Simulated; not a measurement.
# What PBE and PBE0 cost for AlNH3F3

AlNH3F3 has 8 atoms, and is taken here with a charge of −1 and with spin multiplicity 2. A run at the PBE0-D4/def2-TZVPD level (227 basis functions) took 13 s, on 4 threads of an Intel Xeon at 2.5 GHz, building on an earlier run. Every run below took under a minute.

Neighbour distances: Al–F 1.67 Å, Al–N 2.01 Å, N–H 1.02 Å. Single points, run with an electronic-structure code. Settings: def2-TZVPD (227 functions); unrestricted; no search from other starts; started from an earlier run. Hardware for each run: 4 threads of an Intel Xeon at 2.5 GHz.

| Method | Energy (hartree) | Wall time |
| --- | --- | --- |
| PBE-D4 | −598.49004 | 8.5 s |
| r²SCAN-D4 | −598.79881 | 13 s |
| PBE0-D4 | −598.51077 | 13 s |

No ratio to PBE-D4 is drawn for r²SCAN-D4 or PBE0-D4, because of a start from an earlier run. The highest filled level lies above zero in at least one run, where the extra charge is then held only by the finite basis.

The PBE0-D4 run was launched with `dft run in.yaml --threads 4 --pin off --events-out ev --progress --plain --max-ram 3916MiB`.

Times are wall-clock times, each measured once on a shared host, where other jobs can slow it. The program was a development build of December 2026, and later builds may differ in speed. Results belong to these settings; their convergence is not shown here.
